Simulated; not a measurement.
# How long does HSE06 take for BN?

The system is a periodic cell of composition BN. A run at the HSE06 level (54 atoms, 1×1×1 shifted k mesh) took 19 s, on one NVIDIA H100 GPU and 2 threads of an AMD EPYC 7R13 (Zen 3). Every run below took under a minute.

Cell: 54 atoms, space group F-43m, edges of 7.649 Å, angles of 60°, 5.86 Å³ per atom. Single points with forces, populations and analysis of states, computed with an electronic-structure code. Settings: a 1×1×1 shifted k mesh; no spin polarisation; symmetry off. Each run used one NVIDIA H100 GPU and 2 threads of an AMD EPYC 7R13 (Zen 3).
- PBEsol (plane waves to 420 eV with PAW; also stress): 6.4 s; gap 5.65 eV, largest force 0.168 eV/Å
- r²SCAN (plane waves to 500 eV with PAW): 8.1 s; gap 6.41 eV, largest force 0.160 eV/Å
- HSE06 (plane waves to 420 eV with PAW): 19 s; gap 7.34 eV, largest force 0.168 eV/Å

No ratio to PBEsol is drawn for r²SCAN or HSE06, since the runs differ in settings. The gap is 1.69 eV wider with HSE06 than with PBEsol.

The HSE06 run was launched with `dft run in.yaml --threads 2 --pin off --max-ram 30400MiB --runs-dir r --events-out ev --progress --plain --backend cuda --devices 0, --max-vram 18GiB`.

Times are wall-clock times, each measured once on a shared host, where other jobs can slow it. Other jobs may have used the GPU too. The times of the program are those of a development build of December 2026. Gaps are read on the k mesh, which can miss the band edges. The 1×1×1 mesh is coarse, and a denser one would cost more. The results hold for the settings shown, and need not be converged.
